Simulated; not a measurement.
# Timings for CH3AlF: r²SCAN and PBE0

CH3AlF (SMILES [CH3][Al+][F]) has 6 atoms, and is taken here with a charge of +1 and with spin multiplicity 3, which need not be its ground state. A run at the PBE0/def2-TZVPD level (147 basis functions) took 13 s, on 1 thread of an AMD EPYC (Zen 3). Every run below took under a minute.

Neighbour distances: Al–F 1.62 Å, Al–C 1.90 Å, C–H 1.10 Å. Single point, run with an electronic-structure code. Settings: def2-TZVPD (147 functions); unrestricted. PBE0 took 13 s on 1 thread of an AMD EPYC (Zen 3). Result: energy −381.56270 hartree.

Another geometry was used too. Neighbour distances: Al–F 1.62 Å, Al–C 1.95 Å, C–H 1.10 Å. Single point, computed with an electronic-structure code. Settings: def2-SVP (61 functions); unrestricted; no search from other starts. r²SCAN-D4 took 4.5 s on 1 thread of an AMD EPYC (Zen 3). Result: energy −381.48004 hartree.

The PBE0/def2-TZVPD run was launched with `dft run input.yaml --threads 1 --pin off --max-ram 2610MiB --events-out events.jsonl --progress --plain --runs-dir runs`.

Times are wall-clock times, each measured once on a host shared with other jobs, which makes it rough. The times of the program are those of a development build of December 2026. Unless noted, its times include a search for a lower state from other starts. Results belong to these settings; their convergence is not shown here.
